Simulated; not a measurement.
# How long does CCSD(T) take for C2H2FMg?

C2H2FMg (SMILES [CH-]=[CH][Mg][F]) has 6 atoms, and is taken here with a charge of −1 and with spin multiplicity 1. A run at the CCSD(T)/def2-SVPD level (100 basis functions) needed 48 s, on 1 thread of an AMD EPYC (Zen 3).

Neighbour distances: Mg–F 1.84 Å, Mg–C 2.19 Å, C–C 1.31 Å, C–H 1.09 to 1.10 Å. Single points, run with an electronic-structure code. Hardware for each run: 1 thread of an AMD EPYC (Zen 3).
- PBE0 (def2-TZVPD, 167 functions; also forces): 13 s; energy −377.10175 hartree, HOMO–LUMO gap 2.19 eV
- MP2 (def2-TZVPPD, 183 functions; 4 frozen orbitals): 29 s; energy −376.78510 hartree, correlation energy −0.81942 hartree
- CCSD(T) (def2-SVPD, 100 functions; 4 frozen orbitals): 48 s; energy −376.29144 hartree, correlation energy −0.59900 hartree

No ratio to PBE0/def2-TZVPD is drawn for MP2/def2-TZVPPD or CCSD(T)/def2-SVPD, since the runs differ in settings. The highest filled level lies above zero in at least one run, where the extra charge is then held only by the finite basis.

Another geometry was used too. Neighbour distances: Mg–F 1.82 Å, Mg–C 2.14 Å, C–C 1.29 Å, C–H 1.11 Å. Single point, computed with an electronic-structure code. Settings: def2-SVPD (100 functions); no search from other starts. r²SCAN-D4 took 8.2 s on 1 thread of an AMD EPYC (Zen 3). Result: energy −376.98324 hartree.

The CCSD(T)/def2-SVPD run was launched with `dft run input.yaml --threads 1 --pin off --max-ram 2610MiB --events-out events.jsonl --progress --plain --runs-dir runs`.

Each time is the wall time of a single run on a shared host, where other jobs can slow it. The times of the program are those of a development build of December 2026. Unless noted, its times include a search for a lower state from other starts. Results belong to these settings; their convergence is not shown here.
